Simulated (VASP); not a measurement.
Timings for AuBi: LDA, r²SCAN and more

The system is a crystal of composition AuBi. A run at the r²SCAN level (2 atoms, 10×10×10 k mesh) took 88 s in VASP, with 1 MPI rank on an Intel Xeon Platinum 8375C (Ice Lake). Every run below took under five minutes.

Cell: 2 atoms, space group Fm-3m, edges of 4.200 Å, angles of 60°, 26.19 Å³ per atom. Single points, computed with VASP 6.6.1. Settings: plane waves to 520 eV with PAW (Au, Bi_d); a 10×10×10 k mesh; no spin polarisation. Hardware for each run: 1 MPI rank on an Intel Xeon Platinum 8375C (Ice Lake).

Method  Gap (eV)  Pressure (GPa)  Wall time
LDA     none      −6.0            19 s
PBEsol  none      −4.1            21 s
r²SCAN  none      −2.2            88 s

No ratio to LDA is drawn for r²SCAN, because of possibly different loads on the hosts. The time of r²SCAN includes a first step with PBE, which took 23 s. A busy host probably lengthened the runs of LDA and PBEsol.

Each step of the r²SCAN run was launched with:
    mpirun -np 1 vasp_std > vasp.out

Each time is the wall time of a single run on a host shared with other jobs, which makes it rough. The results hold for the settings shown, and need not be converged.
